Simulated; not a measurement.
The cost of calculations on TiAlN4H11O3

TiAlN4H11O3 has 20 atoms, and is taken here as neutral and with spin multiplicity 1. A run at the CCSD(T)/def2-TZVPP level needed 56 s, on one NVIDIA H100 GPU and 4 threads of an AMD EPYC 7R13 (Zen 3). Every run below took under a minute.

Neighbour distances include: Ti–Al 2.86 Å, Ti–O 1.97 Å, Ti–N 1.84 to 2.12 Å, Al–O 1.72 to 1.79 Å. The geometry comes from a search for a transition state. Single points, computed with an electronic-structure code. Settings: def2-TZVPP. Hardware for each run: one NVIDIA H100 GPU and 4 threads of an AMD EPYC 7R13 (Zen 3).

Method     Energy (hartree)  Dipole (D)  Wall time  Notes
PBE-D4     −1542.93722       3.74        2.1 s      also forces
r²SCAN-D4  −1543.50943       3.82        3.3 s      also forces
B3LYP-D4   −1543.84837       3.84        2.6 s      also forces
PBE0-D4    −1542.96744       3.87        2.6 s      also forces
ωB97M-V    −1543.53749       3.85        4.2 s      also forces
PBE-QIDH   −1542.69965       –           3.1 s
MP2        −1541.79748       –           2.2 s
CCSD(T)    −1541.91920       –           56 s

No ratio to PBE-D4 is drawn for the higher levels, because of different settings or a GPU on a shared host.

Each time is the wall time of a single run on a host shared with other jobs, which makes it rough. Other jobs may have used the GPU too. The program was a development build of December 2026, and later builds may differ in speed. Unless noted, its times include a search for a lower state from other starts. Results belong to these settings; their convergence is not shown here.
